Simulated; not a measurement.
# B5P5: results and run times by method

The system is an interface cell of composition B5P5. A relaxation of the atoms and part of the cell at the r²SCAN level (10 atoms, 12×12×2 k mesh) took 52 s, on 4 threads of an Intel Xeon Platinum 8488C (Sapphire Rapids). Every run below took under a minute.

Starting cell: 10 atoms, edges of 3.208, 3.208 and 13.095 Å, angles of 90°, 90° and 120°. Relaxation of the atoms and part of the cell, run with an electronic-structure code. Further output: fields on a grid. Settings: plane waves to 500 eV with PAW (an earlier set); a 12×12×2 k mesh; no spin polarisation. r²SCAN took 52 s on 4 threads of an Intel Xeon Platinum 8488C (Sapphire Rapids). Result: gap 1.50 eV.

Another structure of this composition, at the start: 10 atoms, edges of 3.216, 3.216 and 13.129 Å, angles of 90°, 90° and 120°. Relaxation of the atoms and part of the cell, run with an electronic-structure code. Further output: fields on a grid. Settings: plane waves to 420 eV with PAW (an earlier set); a 12×12×2 k mesh; no spin polarisation. PBE took 21 s on 4 threads of an Arm Neoverse V2. Result: gap 1.33 eV.

The r²SCAN run was launched with `dft run input.yaml --threads 4 --pin off --max-ram 12288MiB --backend cpu --events-out ev --progress --plain --runs-dir out`.

Times are wall-clock times, each measured once on a shared host, where other jobs can slow it. The times of the program are those of a development build of December 2026. Gaps lie between the cell's highest filled and lowest empty level on the k mesh. Results belong to these settings; their convergence is not shown here.
